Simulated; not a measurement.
# The cost of calculations on BH2OBrClF

BH2OBrClF has 7 atoms, and is taken here as neutral and with spin multiplicity 1. A geometry optimisation at the BHLYP/def2-SVP level (102 basis functions) finished in 2.8 min, on 2 threads of an Intel Xeon Platinum 8259CL (Cascade Lake). Every run below took under five minutes.

Neighbour distances at the start include: B–Cl 1.75 Å, B–F 1.33 Å, B–O 1.33 Å, Br–H 1.49 Å. No bond of normal length joins BHOClF and HBr, which come within 2.12 Å. Geometry optimisation, computed with an electronic-structure code. Settings: def2-SVP (102 functions). BHLYP took 2.8 min on 2 threads of an Intel Xeon Platinum 8259CL (Cascade Lake). Result: energy −3234.93845 hartree, dipole 1.75 D.

Neighbour distances at the start include: B–Cl 1.83 Å, B–F 1.30 Å, B–O 1.32 Å, Br–H 1.49 Å. No bond of normal length joins BHOClF and HBr, which come within 2.58 Å. Geometry optimisation, run with an electronic-structure code. Settings: def2-SVP (102 functions). HF took 30 s on 2 threads of an Intel Xeon Platinum 8259CL (Cascade Lake). Result: energy −3231.62255 hartree, dipole 2.23 D.

The BHLYP run was launched with `dft run input.yaml --threads 2 --pin off --max-ram 3072MiB --backend cpu --events-out ev --progress --plain --runs-dir out`.

Times are wall-clock times, each measured once on a shared host, where other jobs can slow it. The times of the program are those of a development build of December 2026. Unless noted, its times include a search for a lower state from other starts. Results belong to these settings; their convergence is not shown here.
